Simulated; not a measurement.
# Timings for C2H8AsN: PBE, CCSD(T) and more

C2H8AsN (SMILES CC[AsH]N) has 12 atoms, and is taken here as neutral and with spin multiplicity 1. A run at the CCSD(T)/def2-TZVPP level (253 basis functions) finished in 4.3 min, on 4 threads of an Arm Neoverse V1.

Neighbour distances include: As–N 1.85 Å, C–As 1.97 Å, C–C 1.52 Å, As–H 1.54 Å. Single points, run with an electronic-structure code. Hardware for each run: 4 threads of an Arm Neoverse V1.

| Method | Basis | Energy (hartree) | Correlation energy (hartree) | HOMO–LUMO gap (eV) | Dipole (D) | Wall time | Notes |
| --- | --- | --- | --- | --- | --- | --- | --- |
| PBE-D4 | def2-TZVPP (253 functions) | −2371.19407 | – | 5.18 | 1.01 | 2.9 s | also forces |
| r²SCAN-D4 | def2-TZVPP (253 functions) | −2371.61719 | – | 5.79 | 1.07 | 6.0 s | also forces |
| B3LYP-D4 | def2-TZVPP (253 functions) | −2371.77213 | – | 6.70 | 0.97 | 6.0 s | also forces |
| PBE0-D4 | def2-TZVPP (253 functions) | −2371.27810 | – | 7.16 | – | 3.5 s |  |
| ωB97X-V | def2-TZVPP (253 functions) | −2371.46191 | – | 11.43 | – | 9.5 s |  |
| B2PLYP | def2-TZVPP (253 functions) | −2371.21135 | – | – | – | 6.5 s | 12 frozen orbitals |
| MP2 | def2-QZVPP (500 functions) | −2370.31341 | −1.16791 | – | – | 31 s | 12 frozen orbitals |
| CCSD(T) | def2-TZVPP (253 functions) | −2370.01295 | −0.91960 | – | – | 4.3 min | 12 frozen orbitals |

On like hardware and at like settings, r²SCAN-D4/def2-TZVPP took about 2.1 times as long as PBE-D4/def2-TZVPP, and B3LYP-D4/def2-TZVPP about 2.1 times. No ratio to PBE-D4/def2-TZVPP is drawn for the other higher levels, since the runs differ in settings.

The CCSD(T)/def2-TZVPP run was launched with `dft run in.yaml --threads 4 --pin off --events-out ev --progress --plain --max-ram 10444MiB`.

Times are wall-clock times, each measured once on a shared host, where other jobs can slow it. The times of the program are those of a development build of December 2026. Unless noted, its times include a search for a lower state from other starts. The results hold for the settings shown, and need not be converged.
